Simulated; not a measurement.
What PBE and CCSDT(Q) cost for GaO2

GaO2 has 3 atoms, and is taken here with a charge of +1 and with spin multiplicity 1. A run at the CCSDT(Q)/cc-pVTZ level (103 basis functions) needed 32 s, on one NVIDIA H100 GPU and 2 threads of an AMD EPYC 7R13 (Zen 3).

Neighbour distances: Ga–O 1.86 Å, O–O 1.29 Å. Single points, computed with an electronic-structure code.

Method    Basis                       Energy (hartree)  Correlation energy (hartree)  Wall time  Hardware                                            Notes
PBE       cc-pVTZ (103 functions)     −2074.52346       –                             15 s       1 thread, AMD EPYC 7R13 (Zen 3)                     unrestricted
B97M-V    cc-pVTZ (103 functions)     −2074.52724       –                             58 s       1 thread, AMD EPYC 7R13 (Zen 3)                     unrestricted
r²SCAN    cc-pVTZ (103 functions)     −2074.86641       –                             45 s       1 thread, AMD EPYC 7R13 (Zen 3)                     unrestricted; also forces
HF        cc-pVTZ (103 functions)     −2072.64814       –                             18 s       1 thread, AMD EPYC 7R13 (Zen 3)                     unrestricted
B3LYP     cc-pVTZ (103 functions)     −2075.00038       –                             25 s       1 thread, AMD EPYC 7R13 (Zen 3)                     unrestricted
PBE0      cc-pVTZ (103 functions)     −2074.53688       –                             18 s       1 thread, AMD EPYC 7R13 (Zen 3)                     unrestricted; also forces
ωB97M-V   cc-pVTZ (103 functions)     −2074.80497       –                             67 s       1 thread, AMD EPYC 7R13 (Zen 3)                     unrestricted; also forces
B2PLYP    cc-pVTZ (103 functions)     −2074.45015       –                             37 s       1 thread, AMD EPYC 7R13 (Zen 3)                     16 frozen orbitals; unrestricted
MP2       cc-pVDZ (55 functions)      −2072.89621       −0.36606                      11 s       1 thread, Arm Neoverse V2                           11 frozen orbitals; unrestricted; also forces
RPA@PBE   cc-pVTZ (103 functions)     −2073.36840       −0.78006                      23 s       1 thread, AMD EPYC 7R13 (Zen 3)                     16 frozen orbitals; unrestricted
CCSD(T)   cc-pVTZ (103 functions)     −2073.13435       −0.55668                      36 s       1 thread, AMD EPYC 7R13 (Zen 3)                     16 frozen orbitals; also forces
CCSD(T)   def2-QZVPP (203 functions)  −2073.18212       −0.58837                      2.9 min    1 thread, Arm Neoverse V1                           16 frozen orbitals
CCSDT(Q)  cc-pVTZ (103 functions)     −2073.14495       −0.56728                      32 s       1 × NVIDIA H100 + 2 threads, AMD EPYC 7R13 (Zen 3)  16 frozen orbitals

No ratio to PBE/cc-pVTZ is drawn for the higher levels, because of different hardware or settings or searches for a lower state. ⟨S²⟩ of the unrestricted determinant reaches 1.02, against 0.00 for a pure spin state. CCSDT(Q)/cc-pVTZ lies 10.60 millihartree below CCSD(T)/cc-pVTZ.

The CCSDT(Q)/cc-pVTZ run was launched with:
    dft run in.yaml --threads 2 --pin off --events-out ev --progress --plain --max-ram 24576MiB --backend cuda --devices 0, --max-vram 18GiB

Times are wall-clock times, each measured once on a shared host, where other jobs can slow it. Other jobs may have used the GPU too. The times of the program are those of a development build of December 2026. Unless noted, its times include a search for a lower state from other starts. The results hold for the settings shown, and need not be converged.
